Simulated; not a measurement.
# Timings for Li15Au4: PBE and r²SCAN

The system is a periodic cell of composition Li15Au4. A relaxation of cell and atoms at the r²SCAN level (38 atoms, 6×6×6 k mesh) took 4.0 min, on 4 threads of an Intel Xeon Platinum 8488C (Sapphire Rapids).

Starting cell: 38 atoms, space group I-43d, edges of 9.267 Å, angles of 109.5°, 16.12 Å³ per atom. Relaxations of cell and atoms, computed with an electronic-structure code. Settings: a 6×6×6 k mesh; no spin polarisation.
- PBE (plane waves to 420 eV with PAW): 17 min on 1 thread of an Arm Neoverse V1; relaxed volume 16.65 Å³/atom, no gap
- r²SCAN (plane waves to 500 eV with PAW): 4.0 min on 4 threads of an Intel Xeon Platinum 8488C (Sapphire Rapids); relaxed volume 16.42 Å³/atom, no gap

No cost ratio is given, since the runs differ in hardware and settings.

The r²SCAN run was launched with `dft run input.yaml --threads 4 --pin off --max-ram 8192MiB --backend cpu --events-out ev --progress --plain --runs-dir out`.

Each time is the wall time of a single run on a host shared with other jobs, which makes it rough. The program was a development build of December 2026, and later builds may differ in speed. The results hold for the settings shown, and need not be converged.
